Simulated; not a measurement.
C4H9Br: results and run times by method

C4H9Br has 14 atoms, and is taken here with a charge of +1 and with spin multiplicity 2. A run at the CCSD(T)/def2-TZVPP level (298 basis functions) took 57 s, on one NVIDIA H100 GPU and 2 threads of an AMD EPYC 7R13 (Zen 3).

Neighbour distances: C–Br 1.95 Å, C–C 1.51 to 1.52 Å, C–H 1.09 to 1.10 Å. Single points, computed with an electronic-structure code. Settings: unrestricted. Each run used one NVIDIA H100 GPU and 2 threads of an AMD EPYC 7R13 (Zen 3).

Method     Basis                       Energy (hartree)  Correlation energy (hartree)  Wall time  Notes
PBE-D4     def2-TZVPP (298 functions)  −2731.10570       –                             13 s
r²SCAN-D4  def2-TZVPP (298 functions)  −2731.59066       –                             23 s
B3LYP-D4   def2-TZVPP (298 functions)  −2731.75154       –                             25 s
PBE0-D4    def2-TZVPP (298 functions)  −2731.21197       –                             22 s
ωB97M-V    def2-TZVPP (298 functions)  −2731.45263       –                             30 s
B2PLYP     def2-TZVPP (298 functions)  −2731.15484       –                             23 s       13 frozen orbitals
MP2        def2-QZVPP (587 functions)  −2730.21133       −1.29874                      21 s       13 frozen orbitals
CCSD(T)    def2-TZVPP (298 functions)  −2729.89144       −1.03607                      57 s       13 frozen orbitals

No ratio to PBE-D4/def2-TZVPP is drawn for the higher levels, because of different settings or searches for a lower state.

The CCSD(T)/def2-TZVPP run was launched with:
    dft run in.yaml --threads 2 --pin off --events-out ev --progress --plain --max-ram 32768MiB --backend cuda --devices 0, --max-vram 18GiB

Each time is the wall time of a single run on a shared host, where other jobs can slow it. Other jobs may have used the GPU too. The times of the program are those of a development build of December 2026. Unless noted, its times include a search for a lower state from other starts. The results hold for the settings shown, and need not be converged.
